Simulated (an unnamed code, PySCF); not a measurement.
# C3H9GeNSi at 4 levels of theory: results, times and hardware

C3H9GeNSi (SMILES N#CC[SiH2][CH2][GeH3]) has 15 atoms, and is taken here as neutral and with spin multiplicity 1. A run at the CCSD(T)/def2-SVP level (151 basis functions) finished in 36 s in the unnamed code, on 4 threads of an Arm Neoverse V1.

Neighbour distances include: Ge–C 1.98 Å, Si–C 1.88 to 1.93 Å, C–N 1.17 Å, C–C 1.45 Å. Single points, run with the unnamed code. Each run used 4 threads of an Arm Neoverse V1.
- MP2 (def2-TZVPP, 340 functions; 18 frozen orbitals): 11 s; energy −2538.74551 hartree, correlation energy −1.07847 hartree
- CCSD(T) (def2-SVP, 151 functions; 18 frozen orbitals): 36 s; energy −2538.09628 hartree, correlation energy −0.99110 hartree

No ratio is drawn from the two times, since the runs differ in settings.

Another geometry was used too. Neighbour distances include: Ge–C 1.96 Å, Si–C 1.87 to 1.91 Å, C–N 1.16 Å, C–C 1.45 Å. TDDFT calculation with polarisability, run with PySCF 2.14.0 (with in-house routines). Settings: def2-SVPD (214 functions); density fitting; continuum solvent, acetonitrile; CAM-B3LYP (6 singlets). Result: lowest singlet excitation 7.40 eV, HOMO–LUMO gap 10.86 eV.

Another geometry was used too. Neighbour distances include: Ge–C 1.97 Å, Si–C 1.90 to 1.92 Å, C–N 1.15 Å, C–C 1.43 Å. Single point, run with the unnamed code. Settings: def2-SVP (151 functions); no search from other starts. r²SCAN-D4 took 2.2 s on 4 threads of an Arm Neoverse V1. Result: energy −2540.34894 hartree.

The CCSD(T)/def2-SVP run was launched with `dft run input.yaml --threads 4 --pin off --max-ram 7830MiB --events-out events.jsonl --progress --plain --runs-dir runs`.

Times are wall-clock times, each measured once on a host shared with other jobs, which makes it rough. The times of the unnamed code are those of a development build of December 2026. Unless noted, its times include a search for a lower state from other starts. Results belong to these settings; their convergence is not shown here.
